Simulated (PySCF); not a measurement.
# How long does X3LYP take for C4H5F3O?

C4H5F3O (SMILES CCC(=O)C(F)(F)F) has 13 atoms, and is taken here as neutral and with spin multiplicity 1. An NMR calculation at the X3LYP/pcSseg-1 level (161 basis functions) needed 17 s in PySCF, on 1 thread of an Arm Neoverse V1. Every run below took under a minute.

Neighbour distances: C–F 1.33 to 1.34 Å, C–O 1.19 Å, C–C 1.50 to 1.56 Å, C–H 1.09 Å. NMR calculations, computed with PySCF 2.14.0 (with in-house routines). Settings: density fitting.
- PBE0 (STO-3G, 45 functions): 5.4 s on 1 thread of an Arm Neoverse N1; mean C shielding 165.1 ppm, mean H shielding 31.36 ppm, HOMO–LUMO gap 6.31 eV
- X3LYP (pcSseg-1, 161 functions; also field gradients): 17 s on 1 thread of an Arm Neoverse V1; mean C shielding 89.4 ppm, mean H shielding 29.95 ppm, HOMO–LUMO gap 6.48 eV

No cost ratio is given, since the runs differ in hardware and settings.

Each time is the wall time of a single run on a shared host, where other jobs can slow it. Results belong to these settings; their convergence is not shown here.
